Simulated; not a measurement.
# How long does CCSD(T) take for C2H4SiZn?

C2H4SiZn (SMILES C=[C]1[SiH2][Zn]1) has 8 atoms, and is taken here as neutral and with spin multiplicity 1. A run at the CCSD(T)/def2-TZVPP level (224 basis functions) took 72 s, on 4 threads of an Arm Neoverse V2.

Neighbour distances include: Zn–Si 2.38 Å, Zn–C 2.02 Å, Si–C 1.89 Å, C–C 1.33 Å. Single points, run with an electronic-structure code. Hardware for each run: 4 threads of an Arm Neoverse V2.

| Method | Basis | Energy (hartree) | Correlation energy (hartree) | HOMO–LUMO gap (eV) | Dipole (D) | Wall time | Notes |
| --- | --- | --- | --- | --- | --- | --- | --- |
| PBE-D4 | def2-TZVPP (224 functions) | −2146.90850 | – | 1.36 | 1.46 | 2.8 s | also forces |
| r²SCAN-D4 | def2-TZVPP (224 functions) | −2147.33052 | – | 1.58 | 1.52 | 4.4 s | also forces |
| B3LYP-D4 | def2-TZVPP (224 functions) | −2147.50529 | – | 2.55 | 1.60 | 4.3 s | also forces |
| PBE0-D4 | def2-TZVPP (224 functions) | −2146.95196 | – | 2.89 | – | 2.7 s |  |
| ωB97X-V | def2-TZVPP (224 functions) | −2147.16372 | – | 6.65 | – | 7.0 s |  |
| B2PLYP | def2-TZVPP (224 functions) | −2146.94229 | – | – | – | 5.5 s | 16 frozen orbitals |
| MP2 | def2-QZVPP (404 functions) | −2145.76008 | −1.01809 | – | – | 21 s | 16 frozen orbitals |
| CCSD(T) | def2-TZVPP (224 functions) | −2145.66860 | −0.97979 | – | – | 72 s | 16 frozen orbitals |

At the same numerical settings on the same kind of machine, r²SCAN-D4/def2-TZVPP took about 1.6 times as long as PBE-D4/def2-TZVPP, and B3LYP-D4/def2-TZVPP about 1.5 times. No ratio to PBE-D4/def2-TZVPP is drawn for the other higher levels, since the runs differ in settings.

The CCSD(T)/def2-TZVPP run was launched with `dft run in.yaml --threads 4 --pin off --events-out ev --progress --plain --max-ram 10444MiB`.

Each time is the wall time of a single run on a shared host, where other jobs can slow it. The times of the program are those of a development build of December 2026. Unless noted, its times include a search for a lower state from other starts. Results belong to these settings; their convergence is not shown here.
